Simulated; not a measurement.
# C4H3BCl2O at 3 levels of theory: results, times and hardware

C4H3BCl2O (SMILES ClB(Cl)c1ccoc1) has 11 atoms, and is taken here as neutral and with spin multiplicity 1. A run at the CCSD(T)/def2-SVP level (135 basis functions) took 20 s, on 4 threads of an Arm Neoverse V1. Every run below took under a minute.

Neighbour distances include: B–Cl 1.77 Å, C–O 1.34 to 1.37 Å, C–C 1.36 to 1.45 Å, B–C 1.53 Å. Single points, run with an electronic-structure code. Each one ran with 4 threads of an Arm Neoverse V1.

| Method | Basis | Energy (hartree) | Correlation energy (hartree) | Wall time | Notes |
| --- | --- | --- | --- | --- | --- |
| MP2 | def2-TZVPP (312 functions) | −1173.28083 | −1.32572 | 9.9 s | 16 frozen orbitals |
| CCSD(T) | def2-SVP (135 functions) | −1172.48875 | −1.12890 | 20 s | 16 frozen orbitals |

No cost ratio is given, since the runs differ in settings.

Another geometry was used too. Neighbour distances include: B–Cl 1.72 Å, C–O 1.33 to 1.35 Å, C–C 1.36 to 1.43 Å, B–C 1.54 Å. Single point, run with an electronic-structure code. Settings: def2-SVP (135 functions); no search from other starts. r²SCAN-D4 took 1.8 s on 4 threads of an Arm Neoverse V1. Result: energy −1174.11005 hartree.

The CCSD(T)/def2-SVP run was launched with `dft run input.yaml --threads 4 --pin off --max-ram 7830MiB --events-out events.jsonl --progress --plain --runs-dir runs`.

Times are wall-clock times, each measured once on a shared host, where other jobs can slow it. The program was a development build of December 2026, and later builds may differ in speed. Unless noted, its times include a search for a lower state from other starts. Results belong to these settings; their convergence is not shown here.
